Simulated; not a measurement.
Timings for C2H5NSSi: PBE, CCSD(T) and more

C2H5NSSi (SMILES [SiH3]SC1=CN1) has 10 atoms, and is taken here as neutral and with spin multiplicity 1. A run at the CCSD(T)/def2-TZVPP level (247 basis functions) needed 87 s, on 4 threads of an Arm Neoverse V2. Every run below took under five minutes.

Neighbour distances include: Si–S 2.16 Å, C–S 1.70 Å, C–N 1.50 to 1.51 Å, C–C 1.28 Å. Single points, run with an electronic-structure code. Hardware for each run: 4 threads of an Arm Neoverse V2.

Method     Basis                       Energy (hartree)  Correlation energy (hartree)  HOMO–LUMO gap (eV)  Dipole (D)  Wall time  Notes
PBE-D4     def2-TZVPP (247 functions)  −821.14074        –                             3.41                0.76        2.1 s      also forces
r²SCAN-D4  def2-TZVPP (247 functions)  −821.48649        –                             3.81                0.75        3.9 s      also forces
B3LYP-D4   def2-TZVPP (247 functions)  −821.67025        –                             5.13                0.78        3.7 s      also forces
PBE0-D4    def2-TZVPP (247 functions)  −821.20379        –                             5.55                –           2.3 s
ωB97X-V    def2-TZVPP (247 functions)  −821.46785        –                             10.00               –           6.5 s
B2PLYP     def2-TZVPP (247 functions)  −821.25307        –                             –                   –           4.5 s      13 frozen orbitals
MP2        def2-QZVPP (461 functions)  −820.41660        −0.88104                      –                   –           18 s       13 frozen orbitals
CCSD(T)    def2-TZVPP (247 functions)  −820.41515        −0.90563                      –                   –           87 s       13 frozen orbitals

At the same numerical settings on the same kind of machine, r²SCAN-D4/def2-TZVPP took about 1.9 times as long as PBE-D4/def2-TZVPP, and B3LYP-D4/def2-TZVPP about 1.8 times. No ratio to PBE-D4/def2-TZVPP is drawn for the other higher levels, since the runs differ in settings.

The CCSD(T)/def2-TZVPP run was launched with:
    dft run in.yaml --threads 4 --pin off --events-out ev --progress --plain --max-ram 10444MiB

Each time is the wall time of a single run on a host shared with other jobs, which makes it rough. The program was a development build of December 2026, and later builds may differ in speed. Unless noted, its times include a search for a lower state from other starts. The results hold for the settings shown, and need not be converged.
